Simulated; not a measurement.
# MnFeSi2 at 3 levels of theory: results, times and hardware

The system is a crystal of composition MnFeSi2. A relaxation of cell and atoms at the r²SCAN level (8 atoms, 4×4×4 k mesh) needed 1.7 min, on 4 threads of an AMD EPYC 7R43 (Zen 3). Every run below took under five minutes.

Starting cell: 8 atoms, space group P2_1, edges of 4.443 Å, angles of 90°, 10.96 Å³ per atom. Relaxations of cell and atoms, computed with an electronic-structure code. Hardware for each run: 4 threads of an AMD EPYC 7R43 (Zen 3).
- PBE (plane waves to 420 eV with PAW; 8×8×8 mesh; no spin polarisation; also fields on a grid): 1.7 min; relaxed volume 11.18 Å³/atom, no gap
- PBEsol (plane waves to 420 eV with PAW; 8×8×8 mesh; spin-polarised; also populations): 3.7 min; relaxed volume 10.90 Å³/atom, no gap, net moment 1.80 μB
- r²SCAN (plane waves to 500 eV with PAW; 4×4×4 mesh; spin-polarised; also populations): 1.7 min; relaxed volume 11.37 Å³/atom, no gap, net moment 6.34 μB

No ratio to PBE is drawn for r²SCAN, since the runs differ in settings.

The r²SCAN run was launched with `dft run input.yaml --threads 4 --pin off --max-ram 10240MiB --backend cpu --events-out ev --progress --plain --runs-dir out`.

Each time is the wall time of a single run on a shared host, where other jobs can slow it. The times of the program are those of a development build of December 2026. With spin, its times can include a search for a lower state. Some runs may not have reached the lowest state. The results hold for the settings shown, and need not be converged.
